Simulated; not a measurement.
# What HF and r²SCAN cost for BGeSiH5

BGeSiH5 (SMILES [BH2][GeH]=[SiH2]) has 8 atoms, and is taken here as neutral and with spin multiplicity 1. A run at the r²SCAN-D4/def2-SVP level (89 basis functions) took 1.2 s, on 2 threads of an Arm Neoverse V2. Every run below took under ten seconds.

Neighbour distances include: Ge–Si 2.27 Å, B–Ge 2.05 Å, Ge–H 1.58 Å, Si–H 1.47 to 1.48 Å. Single points, run with an electronic-structure code. Each run used 2 threads of an Arm Neoverse V2.

| Method | Basis | Energy (hartree) | Wall time | Notes |
| --- | --- | --- | --- | --- |
| r²SCAN-D4 | def2-SVP (89 functions) | −2393.83327 | 1.2 s | no search from other starts |
| HF | STO-3G (37 functions) | −2364.51316 | 0.14 s |  |

No cost ratio is given, since the runs differ in settings.

The r²SCAN-D4/def2-SVP run was launched with `dft run input.yaml --threads 2 --pin off --max-ram 4350MiB --events-out events.jsonl --progress --plain --runs-dir runs`.

Each time is the wall time of a single run on a host shared with other jobs, which makes it rough. The times of the program are those of a development build of December 2026. Unless noted, its times include a search for a lower state from other starts. The results hold for the settings shown, and need not be converged.
